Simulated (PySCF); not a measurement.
# Timings for C4H7GeNO2: mPW1PW91 and PBE0

C4H7GeNO2 (SMILES COc1c[c]([GeH3])no1) has 15 atoms, and is taken here as neutral and with spin multiplicity 1. A run at the PBE0/def2-SVP level (165 basis functions) needed 12 s in PySCF, on 1 thread of an Arm Neoverse V1. Every run below took under a minute.

Neighbour distances include: Ge–C 1.93 Å, N–O 1.37 Å, C–O 1.33 to 1.41 Å, C–N 1.31 Å. NMR calculation, run with PySCF 2.14.0 (with in-house routines). Settings: pcSseg-1 (195 functions); density fitting; continuum solvent, methanol. mPW1PW91 took 31 s on 1 thread of an Arm Neoverse V1. Result: mean C shielding 60.9 ppm, mean H shielding 27.30 ppm, HOMO–LUMO gap 6.77 eV.

The geometry is the same as above. Single point, computed with PySCF 2.14.0 (with in-house routines). Settings: def2-SVP (165 functions); density fitting; continuum solvent, methanol. PBE0 took 12 s on 1 thread of an Arm Neoverse V1. Result: energy −2437.57454 hartree, HOMO–LUMO gap 6.81 eV, dipole 5.61 D.

Each time is the wall time of a single run on a shared host, where other jobs can slow it. Results belong to these settings; their convergence is not shown here.
